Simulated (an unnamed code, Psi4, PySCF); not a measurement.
# Timings for C3H6O: PBE, CCSD(T) and more

C3H6O (SMILES CC1CO1) has 10 atoms, and is taken here as neutral and with spin multiplicity 1. A run at the CCSD(T)/def2-SVP level (86 basis functions) finished in 23 s in the unnamed code, on 1 thread of an Arm Neoverse V1. Every run below took under five minutes.

Neighbour distances: C–O 1.42 Å, C–C 1.46 to 1.50 Å, C–H 1.09 Å. Single points, computed with the unnamed code.

| Method | Basis | Energy (hartree) | Correlation energy (hartree) | HOMO–LUMO gap (eV) | Wall time | Hardware | Notes |
| --- | --- | --- | --- | --- | --- | --- | --- |
| BLYP | def2-SVP (86 functions) | −192.87699 | – | 7.00 | 6.0 s | 1 thread, Arm Neoverse V1 |  |
| PBE | def2-SVP (86 functions) | −192.72264 | – | 7.18 | 6.0 s | 1 thread, Arm Neoverse V1 |  |
| r²SCAN | def2-SVP (86 functions) | −192.84901 | – | 8.40 | 11 s | 1 thread, Arm Neoverse V1 |  |
| HF | def2-SVP (86 functions) | −191.76564 | – | 16.87 | 2.7 s | 1 thread, Arm Neoverse V1 |  |
| B3LYP | def2-SVP (86 functions) | −192.96461 | – | 9.12 | 6.6 s | 1 thread, Arm Neoverse V1 |  |
| HSE06 | def2-SVP (86 functions) | −192.73227 | – | 9.03 | 7.5 s | 1 thread, Arm Neoverse V1 |  |
| ωB97M-V | def2-SVP (86 functions) | −192.87002 | – | 13.89 | 53 s | 1 thread, Arm Neoverse V1 |  |
| PBE-QIDH | def2-SVP (86 functions) | −192.66137 | – | – | 9.6 s | 1 thread, Arm Neoverse V1 | 4 frozen orbitals |
| MP2 | def2-SVP (86 functions) | −192.36841 | −0.60277 | – | 3.3 s | 1 thread, Arm Neoverse V1 | 4 frozen orbitals |
| RPA@PBE | def2-SVP (86 functions) | −192.70349 | −0.96763 | – | 11 s | 1 thread, Arm Neoverse V1 | 4 frozen orbitals |
| FIC-NEVPT4(SD)(4,3) | pcseg-0 (48 functions) | −191.75203 | – | – | 16 s | 1 thread, Intel Xeon at 2.5 GHz (Skylake/Cascade Lake) | frozen core |
| CCSD(T) | def2-SVP (86 functions) | −192.42698 | −0.66134 | – | 23 s | 1 thread, Arm Neoverse V1 | 4 frozen orbitals |

With matching settings and hardware, PBE-QIDH/def2-SVP took about 1.6 times as long as PBE/def2-SVP, MP2/def2-SVP about 0.55 times and RPA@PBE/def2-SVP about 1.8 times. A ratio under one can come from fewer iterations or a quieter host. No ratio to PBE/def2-SVP is drawn for r²SCAN/def2-SVP, FIC-NEVPT4(SD)(4,3)/pcseg-0 or CCSD(T)/def2-SVP, since the runs differ in hardware or settings. MP2/def2-SVP gives 91 % of the correlation energy of CCSD(T)/def2-SVP.

The geometry is the same as above. Single points, run with Psi4 1.11. Settings: def2-SVP (86 functions).

| Method | Energy (hartree) | Correlation energy (hartree) | HOMO–LUMO gap (eV) | Dipole (D) | Hardware | Notes |
| --- | --- | --- | --- | --- | --- | --- |
| BLYP | −192.87699 | – | 7.00 | 1.76 | 1 thread, Intel Xeon Platinum 8259CL (Cascade Lake) |  |
| r²SCAN | −192.84902 | – | 8.40 | 1.93 | 1 thread, Intel Xeon Platinum 8259CL (Cascade Lake) |  |
| HF | −191.76564 | – | 16.87 | 2.38 | 1 thread, Intel Xeon 6975P-C (Granite Rapids) |  |
| M06-2X | −192.87009 | – | 12.28 | 2.04 | 1 thread, Intel Xeon Platinum 8259CL (Cascade Lake) |  |
| B2PLYP | −192.75504 | – | – | – | 1 thread, Intel Xeon Platinum 8488C (Sapphire Rapids) | 4 frozen orbitals; density fitting for correlation |
| MP2 | −192.36841 | −0.60277 | – | – | 1 thread, Intel Xeon 6975P-C (Granite Rapids) | 4 frozen orbitals |
| MP3 | −192.39969 | −0.63405 | – | – | 1 thread, Intel Xeon at 2.7 GHz | 4 frozen orbitals |
| CCSD(T) | −192.42698 | −0.66134 | – | – | 1 thread, Intel Xeon Platinum 8488C (Sapphire Rapids) | 4 frozen orbitals |

MP2 gives 91 % of the correlation energy of CCSD(T).

Neighbour distances at the start: C–O 1.43 Å, C–C 1.48 to 1.51 Å, C–H 1.11 Å. Geometry optimisations, run with the unnamed code.

| Method | Basis | Energy (hartree) | Dipole (D) | Wall time | Hardware | Notes |
| --- | --- | --- | --- | --- | --- | --- |
| PBE-D4 | def2-SVP (86 functions) | −192.72960 | 1.79 | 2.4 s | 4 threads, Intel Xeon Platinum 8223CL (Skylake/Cascade Lake) |  |
| r²SCAN-D4 | def2-TZVPP (208 functions) | −193.07710 | 1.90 | 35 s | 4 threads, Arm Neoverse N1 |  |
| B3LYP-D4 | def2-TZVPP (208 functions) | −193.20061 | 1.98 | 25 s | 4 threads, Arm Neoverse N1 |  |
| B2PLYP | def2-TZVPP (208 functions) | −193.02484 | – | 33 s | 4 threads, Intel Xeon 6975P-C (Granite Rapids) | 4 frozen orbitals |

No ratio to PBE-D4/def2-SVP is drawn for r²SCAN-D4/def2-TZVPP, B3LYP-D4/def2-TZVPP or B2PLYP/def2-TZVPP, since the runs differ in hardware and settings.

Neighbour distances: C–O 1.42 Å, C–C 1.46 to 1.50 Å, C–H 1.09 Å. Single points, computed with PySCF 2.14.0.

| Method | Basis | Energy (hartree) | Correlation energy (hartree) | HOMO–LUMO gap (eV) | Dipole (D) | Hardware | Notes |
| --- | --- | --- | --- | --- | --- | --- | --- |
| PBE | def2-SVP (86 functions) | −192.72264 | – | 7.18 | 1.78 | 1 thread, Intel Xeon at 2.7 GHz |  |
| r²SCAN | def2-SVP (86 functions) | −192.84901 | – | 8.40 | 1.93 | 1 thread, Intel Xeon at 2.7 GHz |  |
| HF | def2-SVP (86 functions) | −191.76564 | – | 16.87 | 2.38 | 1 thread, Intel Xeon at 2.5 GHz (Skylake/Cascade Lake) | also forces |
| PBE0 | def2-SVP (86 functions) | −192.74279 | – | 9.81 | 1.97 | 1 thread, Intel Xeon at 2.7 GHz |  |
| B2PLYP | def2-SVP (86 functions) | −192.75510 | – | – | – | 1 thread, Intel Xeon at 2.7 GHz | 4 frozen orbitals |
| MP2 | 3-21G (48 functions) | −191.21285 | −0.38900 | – | – | 1 thread, Intel Xeon at 2.5 GHz (Skylake/Cascade Lake) | 4 frozen orbitals; also forces |
| CCSD(T) | def2-SVP (86 functions) | −192.42698 | −0.66134 | – | – | 1 thread, Intel Xeon at 2.7 GHz | 4 frozen orbitals |

The CCSD(T)/def2-SVP (unnamed code) run was launched with `dft run in.yaml --threads 1 --pin off --max-ram 3480MiB --events-out events.jsonl --progress --plain --runs-dir runs`.

Times are wall-clock times, each measured once on a host shared with other jobs, which makes it rough. The unnamed code was a development build of December 2026, and later builds may differ in speed. Unless noted, its times include a search for a lower state from other starts. Results belong to these settings; their convergence is not shown here.
